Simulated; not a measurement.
# How long does CCSD(T) take for Os2O2?

Os2O2 has 4 atoms, and is taken here with a charge of +1 and with spin multiplicity 2. A run at the CCSD(T)/def2-SVP level (92 basis functions) finished in 28 s, on 4 threads of an Arm Neoverse V1, building on an earlier run. Every run below took under a minute.

Neighbour distances: Os–Os 2.49 Å, Os–O 1.84 to 1.91 Å. Single points, run with an electronic-structure code. Settings: unrestricted; no search from other starts; core potential; started from an earlier run. Each run used 4 threads of an Arm Neoverse V1.

| Method | Basis | Energy (hartree) | Correlation energy (hartree) | Wall time | Notes |
| --- | --- | --- | --- | --- | --- |
| PBE-D4 | def2-TZVP (142 functions) | −331.45594 | – | 6.5 s | also forces |
| r²SCAN-D4 | def2-TZVP (142 functions) | −331.50530 | – | 21 s |  |
| PBE0-D4 | def2-TZVP (142 functions) | −331.28932 | – | 10 s |  |
| r²SCANh-D4 | def2-TZVP (142 functions) | −331.42900 | – | 25 s |  |
| ωB97M-V | def2-TZVP (142 functions) | −331.22202 | – | 54 s |  |
| CCSD(T) | def2-SVP (92 functions) | −329.94581 | −1.04765 | 28 s | 2 frozen orbitals |

No ratio to PBE-D4/def2-TZVP is drawn for the higher levels, since the runs differ in settings. ⟨S²⟩ of the unrestricted determinant reaches 2.75, against 0.75 for a pure spin state. The T1 diagnostic reaches 0.074, so coupled cluster is less dependable here than usual.

The CCSD(T)/def2-SVP run was launched with `dft run in.yaml --threads 4 --pin off --events-out ev --progress --plain --max-ram 3916MiB`.

Each time is the wall time of a single run on a shared host, where other jobs can slow it. The times of the program are those of a development build of December 2026. The results hold for the settings shown, and need not be converged.
